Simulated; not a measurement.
# GeSiPH: results and run times by method

GeSiPH has 4 atoms, and is taken here with a charge of +1 and with spin multiplicity 2. A run at the CCSD(T)/cc-pVDZ level (68 basis functions) needed 1.7 min, on 1 thread of an Intel Xeon at 2.5 GHz.

Neighbour distances: Ge–Si 2.29 Å, Si–P 2.08 Å, P–H 1.44 Å. Single points, computed with an electronic-structure code. Settings: cc-pVDZ (68 functions). Each one ran with 1 thread of an Intel Xeon at 2.5 GHz.

| Method | Energy (hartree) | Correlation energy (hartree) | Wall time | Notes |
| --- | --- | --- | --- | --- |
| HF | −2705.26947 | – | 78 s | unrestricted |
| CCSD(T) | −2705.55904 | −0.28957 | 1.7 min | 24 frozen orbitals; unrestricted |
| BCCD(T) | −2705.56134 | −0.31143 | 91 s | 24 frozen orbitals; restricted open-shell |

No ratio to HF is drawn for CCSD(T) or BCCD(T), because of different settings or searches for a lower state. ⟨S²⟩ of the unrestricted determinant reaches 1.46, against 0.75 for a pure spin state. The T1 diagnostic reaches 0.063, so coupled cluster is less dependable here than usual. A busy host probably lengthened the run of HF.

The CCSD(T) run was launched with `dft run in.yaml --threads 1 --pin off --events-out ev --progress --plain --max-ram 2393MiB`.

Each time is the wall time of a single run on a shared host, where other jobs can slow it. The times of the program are those of a development build of December 2026. Unless noted, its times include a search for a lower state from other starts. Results belong to these settings; their convergence is not shown here.
